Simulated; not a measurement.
# The cost of calculations on C2H7InOSi

C2H7InOSi has 12 atoms, and is taken here as neutral and with spin multiplicity 1. A run at the CCSD(T)/def2-TZVPP level (283 basis functions) took 5.5 s, on one NVIDIA H100 GPU and 2 threads of an AMD EPYC 7R13 (Zen 3). Every run below took under ten seconds.

Neighbour distances include: In–Si 2.77 Å, In–O 2.07 Å, In–C 2.12 to 2.17 Å, Si–O 1.64 Å. Single points, run with an electronic-structure code. Settings: core potential. Hardware for each run: one NVIDIA H100 GPU and 2 threads of an AMD EPYC 7R13 (Zen 3).

| Method | Basis | Energy (hartree) | Correlation energy (hartree) | HOMO–LUMO gap (eV) | Dipole (D) | Wall time | Notes |
| --- | --- | --- | --- | --- | --- | --- | --- |
| PBE-D4 | def2-TZVPP (283 functions) | −635.06271 | – | 4.19 | 4.06 | 3.3 s | also forces |
| r²SCAN-D4 | def2-TZVPP (283 functions) | −635.36018 | – | 4.69 | 4.15 | 3.2 s | also forces |
| B3LYP-D4 | def2-TZVPP (283 functions) | −635.50586 | – | 5.61 | 4.16 | 4.0 s | also forces |
| PBE0-D4 | def2-TZVPP (283 functions) | −635.10156 | – | 6.10 | – | 2.8 s |  |
| ωB97X-V | def2-TZVPP (283 functions) | −635.28277 | – | 10.03 | – | 5.5 s |  |
| B2PLYP | def2-TZVPP (283 functions) | −634.93957 | – | – | – | 2.6 s | 12 frozen orbitals |
| MP2 | def2-QZVPP (533 functions) | −634.19307 | −1.24347 | – | – | 6.0 s | 12 frozen orbitals |
| CCSD(T) | def2-TZVPP (283 functions) | −634.00244 | −1.07130 | – | – | 5.5 s | 12 frozen orbitals |

No ratio to PBE-D4/def2-TZVPP is drawn for the higher levels, because of different settings or a GPU on a shared host.

The CCSD(T)/def2-TZVPP run was launched with `dft run in.yaml --threads 2 --pin off --events-out ev --progress --plain --max-ram 22528MiB --backend cuda --devices 0, --max-vram 18GiB`.

Times are wall-clock times, each measured once on a host shared with other jobs, which makes it rough. Other jobs may have used the GPU too. The program was a development build of December 2026, and later builds may differ in speed. Unless noted, its times include a search for a lower state from other starts. Results belong to these settings; their convergence is not shown here.
